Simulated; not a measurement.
# How long does CCSD(T) take for C2H7Cl2NSi2?

C2H7Cl2NSi2 (SMILES C=C[SiH](Cl)N[SiH2]Cl) has 14 atoms, and is taken here as neutral and with spin multiplicity 1. A run at the CCSD(T)/def2-TZVPP level (359 basis functions) needed 12 s, on one NVIDIA H100 GPU and 2 threads of an AMD EPYC 7R13 (Zen 3). Every run below took under a minute.

Neighbour distances include: Si–Cl 2.06 Å, Si–N 1.71 to 1.72 Å, Si–C 1.84 Å, C–C 1.33 Å. Single points, computed with an electronic-structure code. Each one ran with one NVIDIA H100 GPU and 2 threads of an AMD EPYC 7R13 (Zen 3).

| Method | Basis | Energy (hartree) | Correlation energy (hartree) | HOMO–LUMO gap (eV) | Dipole (D) | Wall time | Notes |
| --- | --- | --- | --- | --- | --- | --- | --- |
| PBE-D4 | def2-TZVPP (359 functions) | −1633.97025 | – | 4.85 | 0.37 | 4.3 s | also forces |
| r²SCAN-D4 | def2-TZVPP (359 functions) | −1634.62800 | – | 5.36 | 0.39 | 7.5 s | also forces |
| PBE0-D4 | def2-TZVPP (359 functions) | −1634.11835 | – | 7.18 | – | 4.5 s |  |
| ωB97M-V | def2-TZVPP (359 functions) | −1634.67275 | – | 11.50 | 0.40 | 9.0 s | also forces |
| ωB97X-V | def2-TZVPP (359 functions) | −1634.54969 | – | 11.78 | – | 7.0 s |  |
| B2PLYP | def2-TZVPP (359 functions) | −1634.19984 | – | – | – | 5.5 s | 23 frozen orbitals |
| MP2 | def2-QZVPP (661 functions) | −1632.68310 | −1.24007 | – | – | 7.5 s | 23 frozen orbitals |
| CCSD(T) | def2-TZVPP (359 functions) | −1632.66779 | −1.27491 | – | – | 12 s | 23 frozen orbitals |

No ratio to PBE-D4/def2-TZVPP is drawn for the higher levels, because of different settings or a GPU on a shared host.

The CCSD(T)/def2-TZVPP run was launched with `dft run in.yaml --threads 2 --pin off --events-out ev --progress --plain --max-ram 32768MiB --backend cuda --devices 0, --max-vram 18GiB`.

Each time is the wall time of a single run on a shared host, where other jobs can slow it. Other jobs may have used the GPU too. The times of the program are those of a development build of December 2026. Unless noted, its times include a search for a lower state from other starts. Results belong to these settings; their convergence is not shown here.
